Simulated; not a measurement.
The cost of calculations on KAlF3

KAlF3 (SMILES [F][Al]([F])[F].[K+]) has 5 atoms, and is taken here with a charge of +1 and with spin multiplicity 1. A run at the CCSD(T)/def2-TZVPPD level (204 basis functions) needed 74 s, on 4 threads of an Arm Neoverse V1.

Neighbour distances: Al–F 1.62 to 1.67 Å. No bond of normal length joins K and AlF3, which come within 5.19 Å. Single points, run with an electronic-structure code. Settings: def2-TZVPPD (204 functions). Hardware for each run: 4 threads of an Arm Neoverse V1.

Method     Energy (hartree)  Correlation energy (hartree)  HOMO–LUMO gap (eV)  Wall time  Notes
PBE-D4     −1141.44846       –                             –                   1.6 s
r²SCAN-D4  −1141.90926       –                             –                   3.2 s
B3LYP-D4   −1142.12809       –                             –                   2.5 s
PBE0-D4    −1141.51781       –                             8.57                2.2 s
ωB97M-V    −1141.98492       –                             –                   8.0 s
CCSD(T)    −1140.64391       −1.01544                      –                   74 s       13 frozen orbitals

On like hardware and at like settings, r²SCAN-D4 took about 2.1 times as long as PBE-D4, ωB97M-V about 5.2 times and CCSD(T) about 48 times.

The CCSD(T) run was launched with:
    dft run in.yaml --threads 4 --pin off --events-out ev --progress --plain --max-ram 9574MiB

Each time is the wall time of a single run on a shared host, where other jobs can slow it. The program was a development build of December 2026, and later builds may differ in speed. Unless noted, its times include a search for a lower state from other starts. Results belong to these settings; their convergence is not shown here.
